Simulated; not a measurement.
# Timings for CBrClFSi: HF and r²SCAN

CBrClFSi has 5 atoms, and is taken here with a charge of +1 and with spin multiplicity 1. A run at the r²SCAN-D4/def2-SVP level (96 basis functions) took 2.7 s, on 1 thread of an Arm Neoverse V2. Every run below took under ten seconds.

Neighbour distances include: Si–Br 2.33 Å, C–Br 2.40 Å, Si–Cl 1.92 Å, Si–C 1.83 Å. Single points, computed with an electronic-structure code. Each run used 1 thread of an Arm Neoverse V2.
- r²SCAN-D4 (def2-SVP, 96 functions; no search from other starts): 2.7 s; energy −3460.62931 hartree
- HF (STO-3G, 46 functions): 0.32 s; energy −3419.96877 hartree

No ratio is drawn from the two times, since the runs differ in settings.

The r²SCAN-D4/def2-SVP run was launched with `dft run input.yaml --threads 1 --pin off --max-ram 2610MiB --events-out events.jsonl --progress --plain --runs-dir runs`.

Each time is the wall time of a single run on a shared host, where other jobs can slow it. The times of the program are those of a development build of December 2026. Unless noted, its times include a search for a lower state from other starts. The results hold for the settings shown, and need not be converged.
